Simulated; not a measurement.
# C2H5FN2: results and run times by method

C2H5FN2 has 10 atoms, and is taken here with a charge of +1 and with spin multiplicity 2. A run at the B2GP-PLYP/def2-TZVPP level (225 basis functions) took 13 s, on 4 threads of an Intel Xeon Platinum 8488C (Sapphire Rapids). Every run below took under a minute.

Neighbour distances include: C–F 1.36 Å, C–N 1.39 to 1.40 Å, C–C 1.33 Å, N–H 1.01 Å. Single point with forces, computed with an electronic-structure code. Settings: def2-TZVPP (225 functions); unrestricted; density fitting. B2GP-PLYP (5 frozen orbitals) took 13 s on 4 threads of an Intel Xeon Platinum 8488C (Sapphire Rapids). Result: energy −288.10784 hartree.

Another geometry was used too. Neighbour distances include: C–F 1.31 Å, C–N 1.32 to 1.37 Å, C–C 1.35 Å, N–H 1.03 to 1.08 Å. The geometry need not be a minimum. Single point with forces, computed with an electronic-structure code. Settings: aug-cc-pVDZ (160 functions); unrestricted. PBE-QIDH (5 frozen orbitals) took 9.5 s on 4 threads of an Intel Xeon Platinum 8488C (Sapphire Rapids). Result: energy −287.87596 hartree.

The B2GP-PLYP/def2-TZVPP run was launched with `dft run in.yaml --threads 4 --pin off --events-out ev --progress --plain --max-ram 10444MiB`.

Each time is the wall time of a single run on a shared host, where other jobs can slow it. The program was a development build of December 2026, and later builds may differ in speed. Unless noted, its times include a search for a lower state from other starts. The results hold for the settings shown, and need not be converged.
